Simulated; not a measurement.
# How long does HSE06 take for AgSi63?

The system is a supercell of composition AgSi63 with a charge of +1 per cell. A run at the HSE06 level (64 atoms, 1×1×1 shifted k mesh) took 7.7 min, on 7 threads of an Arm Neoverse V2. Every run below took under ten minutes.

Cell: 64 atoms, edges of 10.866 Å, angles of 90°, 20.04 Å³ per atom. Single points with forces, populations and analysis of states, computed with an electronic-structure code. Settings: a 1×1×1 shifted k mesh; no spin polarisation; symmetry off. Hardware for each run: 7 threads of an Arm Neoverse V2.

| Method | Basis | Gap (eV) | Largest force (eV/Å) | Wall time |
| --- | --- | --- | --- | --- |
| r²SCAN | PAW, 500 eV | 0.59 | 0.175 | 60 s |
| HSE06 | PAW, 420 eV | – | 0.294 | 7.7 min |

No ratio is drawn from the two times, since the runs differ in settings. At one k point in this cell, the results of HSE06 may be off.

The HSE06 run was launched with `dft run in.yaml --threads 7 --pin off --max-ram 13300MiB --runs-dir r --events-out ev --progress --plain`.

Each time is the wall time of a single run on a host shared with other jobs, which makes it rough. The program was a development build of December 2026, and later builds may differ in speed. Gaps lie between the cell's highest filled and lowest empty level on the k mesh. The results hold for the settings shown, and need not be converged.
